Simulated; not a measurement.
How long does r²SCAN take for Sn10S10?

The system is a slab of composition Sn10S10. A relaxation of the atoms at the r²SCAN level (20 atoms, 7×6×1 k mesh) needed 7.0 min, on 4 threads of an Intel Xeon Platinum 8259CL (Cascade Lake).

Starting cell: 20 atoms, edges of 3.954, 10.976 and 24.279 Å, angles of 90°. Relaxation of the atoms, computed with an electronic-structure code. Further output: fields on a grid. Settings: plane waves to 420 eV with PAW; a 7×3×1 k mesh; no spin polarisation. LDA took 12 min on 2 threads of an Intel Xeon at 2.7 GHz. Result: gap 0.63 eV.

Another structure of this composition, at the start: 20 atoms, edges of 3.958, 4.547 and 40.605 Å, angles of 90°. Relaxation of the atoms, computed with an electronic-structure code. Further output: fields on a grid. Settings: plane waves to 500 eV with PAW; a 7×6×1 k mesh; no spin polarisation. r²SCAN took 7.0 min on 4 threads of an Intel Xeon Platinum 8259CL (Cascade Lake). Result: gap 1.41 eV.

The r²SCAN run was launched with:
    dft run input.yaml --threads 4 --pin off --max-ram 10240MiB --backend cpu --events-out ev --progress --plain --runs-dir out

Each time is the wall time of a single run on a host shared with other jobs, which makes it rough. The times of the program are those of a development build of December 2026. Gaps lie between the cell's highest filled and lowest empty level on the k mesh. Results belong to these settings; their convergence is not shown here.
